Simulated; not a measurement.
# C5H8B2: results and run times by method

C5H8B2 (SMILES BB1C=CC=C1C) has 15 atoms, and is taken here as neutral and with spin multiplicity 1. A run at the r²SCAN-D4/def2-SVP level (138 basis functions) finished in 1.6 s, on 2 threads of an Intel Xeon 6975P-C (Granite Rapids). Every run below took under ten seconds.

Neighbour distances include: C–C 1.34 to 1.49 Å, B–C 1.58 to 1.61 Å, B–B 1.61 Å, C–H 1.08 to 1.09 Å. Single points, computed with an electronic-structure code. Hardware for each run: 2 threads of an Intel Xeon 6975P-C (Granite Rapids).
- r²SCAN-D4 (def2-SVP, 138 functions; no search from other starts): 1.6 s; energy −244.60987 hartree, HOMO–LUMO gap 1.98 eV
- HF (STO-3G, 43 functions): 0.22 s; energy −240.33779 hartree

No cost ratio is given, since the runs differ in settings.

The r²SCAN-D4/def2-SVP run was launched with `dft run input.yaml --threads 2 --pin off --max-ram 5220MiB --events-out events.jsonl --progress --plain --runs-dir runs`.

Times are wall-clock times, each measured once on a host shared with other jobs, which makes it rough. The times of the program are those of a development build of December 2026. Unless noted, its times include a search for a lower state from other starts. The results hold for the settings shown, and need not be converged.
